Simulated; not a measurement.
C2H8B2O2: results and run times by method

C2H8B2O2 (SMILES BOBOCC) has 14 atoms, and is taken here as neutral and with spin multiplicity 1. A run at the CCSD(T)/def2-TZVPP level (298 basis functions) needed 18 min, on 4 threads of an Arm Neoverse V2.

Neighbour distances include: C–O 1.42 Å, B–O 1.34 to 1.37 Å, C–C 1.51 Å, C–H 1.09 to 1.10 Å. Single points, run with an electronic-structure code. Each run used 4 threads of an Arm Neoverse V2.

Method      Basis                       Energy (hartree)  Correlation energy (hartree)  HOMO–LUMO gap (eV)  Dipole (D)  Wall time  Notes
BLYP-D4     def2-TZVPP (298 functions)  −281.32109        –                             5.34                –           2.7 s
revPBE-D4   def2-TZVPP (298 functions)  −281.33034        –                             5.35                –           2.4 s
B97M-V      def2-TZVPP (298 functions)  −281.37875        –                             5.99                –           12 s
r²SCAN-D4   def2-TZVPP (298 functions)  −281.24116        –                             6.00                2.39        6.0 s      also forces
HSE06-D4    def2-TZVPP (298 functions)  −281.05536        –                             6.99                –           3.8 s
PBE0-D4     def2-TZVPP (298 functions)  −281.07146        –                             7.78                –           3.6 s
r²SCAN0-D4  def2-TZVPP (298 functions)  −281.21287        –                             8.26                –           6.0 s
B2PLYP      def2-TZVPP (298 functions)  −281.17825        –                             –                   –           8.5 s      6 frozen orbitals
MP2         def2-QZVPP (582 functions)  −280.83194        −1.08522                      –                   –           36 s       6 frozen orbitals
RPA@PBE     def2-TZVPP (298 functions)  −281.33729        −1.66980                      –                   –           8.0 s      6 frozen orbitals
CCSD(T)     def2-TZVPP (298 functions)  −280.83140        −1.09866                      –                   –           18 min     6 frozen orbitals

At the same numerical settings on the same kind of machine, B2PLYP/def2-TZVPP took about 3.2 times as long as BLYP-D4/def2-TZVPP, RPA@PBE/def2-TZVPP about 3.0 times and CCSD(T)/def2-TZVPP about 410 times. No ratio to BLYP-D4/def2-TZVPP is drawn for r²SCAN-D4/def2-TZVPP or MP2/def2-QZVPP, since the runs differ in settings.

The CCSD(T)/def2-TZVPP run was launched with:
    dft run in.yaml --threads 4 --pin off --events-out ev --progress --plain --max-ram 10444MiB

Each time is the wall time of a single run on a shared host, where other jobs can slow it. The program was a development build of December 2026, and later builds may differ in speed. Unless noted, its times include a search for a lower state from other starts. The results hold for the settings shown, and need not be converged.
